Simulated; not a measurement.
# SnSbNHF: results and run times by method

SnSbNHF (SMILES [F][Sb]1[NH+]=[Sn-]1) has 5 atoms, and is taken here as neutral and with spin multiplicity 1. A run at the CCSD(T)/def2-SVP level (85 basis functions) took 17 s, on 1 thread of an Intel Xeon Platinum 8259CL (Cascade Lake). Every run below took under a minute.

Neighbour distances include: Sn–Sb 2.88 Å, Sb–F 1.97 Å, Sb–N 2.07 Å, Sn–N 2.04 Å. Single points, computed with an electronic-structure code. Settings: core potential. Each run used 1 thread of an Intel Xeon Platinum 8259CL (Cascade Lake).
- PBE0 (def2-TZVPD, 198 functions; also forces): 16 s; energy −609.72950 hartree, HOMO–LUMO gap 3.27 eV, dipole 3.32 D
- MP2 (def2-TZVPP, 176 functions; 10 frozen orbitals): 11 s; energy −608.29931 hartree, correlation energy −1.11695 hartree
- CCSD(T) (def2-SVP, 85 functions; 10 frozen orbitals): 17 s; energy −607.56522 hartree, correlation energy −0.60569 hartree

No ratio to PBE0/def2-TZVPD is drawn for MP2/def2-TZVPP or CCSD(T)/def2-SVP, since the runs differ in settings.

Another geometry was used too. Neighbour distances include: Sn–Sb 2.79 Å, Sb–F 2.07 Å, Sb–N 2.05 Å, Sn–N 1.97 Å. Single point, run with an electronic-structure code. Settings: def2-SVP (85 functions); no search from other starts; core potential. r²SCAN-D4 took 2.5 s on 1 thread of an Intel Xeon Platinum 8259CL (Cascade Lake). Result: energy −609.75350 hartree, HOMO–LUMO gap 2.23 eV.

The CCSD(T)/def2-SVP run was launched with `dft run input.yaml --threads 1 --pin off --max-ram 2610MiB --events-out events.jsonl --progress --plain --runs-dir runs`.

Each time is the wall time of a single run on a host shared with other jobs, which makes it rough. The program was a development build of December 2026, and later builds may differ in speed. Unless noted, its times include a search for a lower state from other starts. Results belong to these settings; their convergence is not shown here.
